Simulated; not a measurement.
# NaSi2H2F: results and run times by method

NaSi2H2F (SMILES F[Si]([Na])=[SiH2]) has 6 atoms, and is taken here as neutral and with spin multiplicity 3, which need not be its ground state. A run at the r²SCAN-D4/def2-SVP level (75 basis functions) took 12 s, on 1 thread of an AMD EPYC (Zen 3). Every run below took under a minute.

Neighbour distances: Si–Si 2.22 Å, Na–Si 3.26 Å, Si–F 1.71 Å, Si–H 1.49 Å. Single points, computed with an electronic-structure code. Settings: unrestricted. Hardware for each run: 1 thread of an AMD EPYC (Zen 3).
- r²SCAN-D4 (def2-SVP, 75 functions; no search from other starts): 12 s; energy −841.82958 hartree
- HF (STO-3G, 34 functions): 1.2 s; energy −830.05692 hartree

No ratio is drawn from the two times, since the runs differ in settings.

The r²SCAN-D4/def2-SVP run was launched with `dft run input.yaml --threads 1 --pin off --max-ram 2610MiB --events-out events.jsonl --progress --plain --runs-dir runs`.

Each time is the wall time of a single run on a host shared with other jobs, which makes it rough. The program was a development build of December 2026, and later builds may differ in speed. Unless noted, its times include a search for a lower state from other starts. The results hold for the settings shown, and need not be converged.
